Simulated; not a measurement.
# CH2FIn2 at 2 levels of theory: results, times and hardware

CH2FIn2 (SMILES F[CH][In].[H].[In]) has 6 atoms, and is taken here as neutral and with spin multiplicity 2. A run at the r²SCAN-D4/def2-SVP level (90 basis functions) took 4.2 s, on 2 threads of an Arm Neoverse V2. Every run below took under ten seconds.

Neighbour distances: In–C 2.42 Å, C–F 1.46 Å, C–H 1.12 Å. No bond of normal length joins CHFIn, In and H, which come within 2.33 Å. Single points, computed with an electronic-structure code. Settings: unrestricted. Each one ran with 2 threads of an Arm Neoverse V2.

| Method | Basis | Energy (hartree) | Wall time | Notes |
| --- | --- | --- | --- | --- |
| r²SCAN-D4 | def2-SVP (90 functions) | −519.28113 | 4.2 s | no search from other starts; core potential |
| HF | STO-3G (66 functions) | −11502.12658 | 9.0 s |  |

No ratio is drawn from the two times, since the runs differ in settings.

The r²SCAN-D4/def2-SVP run was launched with `dft run input.yaml --threads 2 --pin off --max-ram 4350MiB --events-out events.jsonl --progress --plain --runs-dir runs`.

Times are wall-clock times, each measured once on a host shared with other jobs, which makes it rough. The times of the program are those of a development build of December 2026. Unless noted, its times include a search for a lower state from other starts. Results belong to these settings; their convergence is not shown here.
